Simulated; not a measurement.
C10H24F2HfN6 at 3 levels of theory: results, times and hardware

C10H24F2HfN6 has 43 atoms, and is taken here with a charge of −1 and with spin multiplicity 2. A run at the PBE0-D4/def2-TZVP level (742 basis functions) finished in 16 s, on one NVIDIA H100 GPU and 2 threads of an AMD EPYC 7R13 (Zen 3).

Neighbour distances include: Hf–F 1.95 Å, Hf–N 2.22 to 2.26 Å, Hf–C 2.69 Å, C–N 1.34 to 1.45 Å. Single points, computed with an electronic-structure code. Settings: def2-TZVP (742 functions); unrestricted; no search from other starts; density fitting; core potential. Hardware for each run: one NVIDIA H100 GPU and 2 threads of an AMD EPYC 7R13 (Zen 3).

Method     Energy (hartree)  Wall time  Notes
PBE-D4     −971.28327        14 s       started from an earlier run
revPBE-D4  −972.21306        12 s       started from an earlier run
PBE0-D4    −971.29689        16 s

No ratio to PBE-D4 is drawn for PBE0-D4, since the runs differ in settings. The highest filled level lies above zero in at least one run, where the extra charge is then held only by the finite basis.

The PBE0-D4 run was launched with:
    dft run in.yaml --threads 2 --pin off --events-out ev --progress --plain --max-ram 32768MiB --backend cuda --devices 0, --max-vram 18GiB

Times are wall-clock times, each measured once on a host shared with other jobs, which makes it rough. Other jobs may have used the GPU too. The program was a development build of December 2026, and later builds may differ in speed. The results hold for the settings shown, and need not be converged.
